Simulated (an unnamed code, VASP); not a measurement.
# MgS at 13 levels of theory: results, times and hardware

The system is a crystal of composition MgS. A run at the G₀W₀@PBE level (4 atoms, 6×6×4 k mesh) needed 39 s in the unnamed code, on 2 threads of an Intel Xeon 6975P-C (Granite Rapids).

Cell: 4 atoms, space group P6_3/mmc, edges of 3.645, 3.645 and 6.147 Å, angles of 90°, 90° and 120°, 17.69 Å³ per atom. Single points, run with the unnamed code. Settings: no spin polarisation.

| Method | Basis | k mesh | Gap (eV) | Pressure (GPa) | Correlation energy (eV/atom) | Wall time | Hardware | Notes |
| --- | --- | --- | --- | --- | --- | --- | --- | --- |
| PBE | PAW, 420 eV | 6×6×4 | 3.41 | 1.3 | – | 1.0 s | 4 threads, Intel Xeon Platinum 8259CL (Cascade Lake) | also forces, stress and fields on a grid |
| r²SCAN | PAW, 500 eV | 6×6×4 | 4.07 | 0.0 | – | 1.7 s | 2 threads, AMD EPYC 7R43 (Zen 3) | also forces and stress |
| HF | PAW, 420 eV | 6×6×4 | 11.07 | 3.8 | – | 46 s | 2 threads, Intel Xeon 6975P-C (Granite Rapids) | also forces, stress and bands on a path |
| HSE06 | PAW, 420 eV | 6×6×4 | 4.46 | −0.4 | – | 33 s | 2 threads, Intel Xeon 6975P-C (Granite Rapids) | also forces, stress and bands on a path |
| PBE0 | PAW, 420 eV | 6×6×4 | 5.19 | −0.3 | – | 33 s | 2 threads, Intel Xeon 6975P-C (Granite Rapids) | also forces, stress and bands on a path |
| RPA@PBE | norm-conserving potentials, 1143 eV | 6×6×2 | – | – | −9.882 | 18 min | 1 × NVIDIA H100 + 2 threads, AMD EPYC 7R13 (Zen 3) | response to 246 eV, extrapolated; also fields on a grid |
| G₀W₀@HSE06 | PAW, 420 eV | 6×6×2 | 5.31 | – | – | 2.7 min | 2 threads, Intel Xeon 6975P-C (Granite Rapids) | 266 empty bands; screening to 140 eV; contour deformation |
| G₀W₀@LDA | PAW, 420 eV | 6×6×2 | 4.73 | – | – | 70 s | 2 threads, Intel Xeon 6975P-C (Granite Rapids) | 266 empty bands; screening to 140 eV; contour deformation |
| G₀W₀@PBE | PAW, 420 eV | 6×6×4 | 4.67 | – | – | 39 s | 2 threads, Intel Xeon 6975P-C (Granite Rapids) | 114 empty bands; screening to 80 eV; contour deformation |

At the same numerical settings on the same kind of machine, PBE0 took about 0.71 times as long as HF. A ratio under one can come from fewer iterations or a quieter host. No ratio to HF is drawn for some of the others, since the runs differ in hardware or settings. From PBE to HSE06 the gap goes from 3.41 to 4.46 eV. The 5.31 eV of G₀W₀@HSE06 is a quasiparticle gap; its starting point has 4.46 eV.

Starting cell: 4 atoms, space group P6_3mc, edges of 4.035, 4.035 and 6.432 Å, angles of 90°, 90° and 120°, 22.67 Å³ per atom. Relaxations of cell and atoms, run with the unnamed code. Settings: no spin polarisation.

| Method | Basis | k mesh | Relaxed volume (Å³/atom) | Gap (eV) | Wall time | Hardware | Notes |
| --- | --- | --- | --- | --- | --- | --- | --- |
| BLYP | PAW, 420 eV | 6×6×3 | 23.70 | 3.38 | 2.4 s | 2 threads, AMD EPYC 9R45 (Zen 5) |  |
| r²SCAN | PAW, 500 eV | 6×6×3 | 22.68 | 4.15 | 4.2 s | 2 threads, AMD EPYC 9R45 (Zen 5) |  |
| PBE0 | PAW, 420 eV | 4×4×4 | 22.66 | 5.21 | 20 s | 1 × NVIDIA H100 + 2 threads, AMD EPYC 7R13 (Zen 3) | also fields on a grid |

No ratio to BLYP is drawn for r²SCAN or PBE0, since the runs differ in hardware or settings.

The cell is the same as at the start just above. Single points, computed with VASP 6.6.1. Settings: no spin polarisation.

| Method | Basis | k mesh | Gap (eV) | Pressure (GPa) | Largest force (eV/Å) | Hardware | Notes |
| --- | --- | --- | --- | --- | --- | --- | --- |
| PBE | PAW (Mg, S), 520 eV | 8×8×4 | 3.43 | 0.9 | 0.048 | 1 MPI rank, Intel Xeon Platinum 8259CL (Cascade Lake) | also forces and stress |
| r²SCAN | PAW (Mg, S), 520 eV | 8×8×4 | 4.10 | −0.3 | 0.057 | 1 MPI rank, Intel Xeon Platinum 8259CL (Cascade Lake) | also forces and stress |
| B3LYP | PAW (Mg, S), 520 eV | 3×3×2 | 4.99 | 1.2 | 0.056 | 1 MPI rank, Intel Xeon | also forces, stress and fields on a grid |
| G₀W₀@PBE | PAW (Mg_GW, S_GW), 450 eV | 4×4×2 | 5.06 | – | – | 1 MPI rank, Intel Xeon 6975P-C (Granite Rapids) | 409 bands; screening to 120 eV; PRECFOCK = Fast |
| evGW₀@PBE | PAW (Mg_GW, S_GW), 450 eV | 4×4×2 | 5.24 | – | – | 1 MPI rank, Intel Xeon Platinum 8488C (Sapphire Rapids) | 128 bands; screening to 100 eV; 4 iterations; PRECFOCK = Fast |
| evGW₀@PBEsol | PAW (Mg_GW, S_GW), 500 eV | 4×4×2 | 5.32 | – | – | 4 MPI ranks, Intel Xeon Platinum 8488C (Sapphire Rapids) | 278 bands; screening to 120 eV; 4 iterations; PRECFOCK = Fast |

From PBE to r²SCAN the gap goes from 3.43 to 4.10 eV. The 5.06 eV of G₀W₀@PBE is a quasiparticle gap; its starting point has 3.43 eV.

The G₀W₀@PBE (unnamed code) run was launched with `dft run input.yaml --threads 2 --pin off --max-ram 3686MiB --backend cpu --events-out ev --progress --plain --runs-dir out`.

Times are wall-clock times, each measured once on a host shared with other jobs, which makes it rough. Other jobs may have used the GPU too. The times of the unnamed code are those of a development build of December 2026. Gaps are read on the k mesh, which can miss the band edges. The results hold for the settings shown, and need not be converged.
